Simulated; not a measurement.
CH4F3GaO at 2 levels of theory: results, times and hardware

CH4F3GaO has 10 atoms, and is taken here as neutral and with spin multiplicity 1. A run at the r²SCAN-D4/def2-SVP level (122 basis functions) needed 2.8 s, on 2 threads of an Arm Neoverse V1. Every run below took under ten seconds.

Neighbour distances include: Ga–F 1.74 to 1.77 Å, C–F 1.40 Å, C–O 1.36 Å, Ga–H 1.49 Å. No bond of normal length joins CH3FO and GaHF2, which come within 2.21 Å. Single points, run with an electronic-structure code. Each run used 2 threads of an Arm Neoverse V1.

Method     Basis                     Energy (hartree)  HOMO–LUMO gap (eV)  Wall time  Notes
r²SCAN-D4  def2-SVP (122 functions)  −2339.43859       7.43                2.8 s      no search from other starts
HF         STO-3G (47 functions)     −2308.56073       –                   0.32 s

No ratio is drawn from the two times, since the runs differ in settings.

The r²SCAN-D4/def2-SVP run was launched with:
    dft run input.yaml --threads 2 --pin off --max-ram 5220MiB --events-out events.jsonl --progress --plain --runs-dir runs

Each time is the wall time of a single run on a host shared with other jobs, which makes it rough. The program was a development build of December 2026, and later builds may differ in speed. Unless noted, its times include a search for a lower state from other starts. Results belong to these settings; their convergence is not shown here.
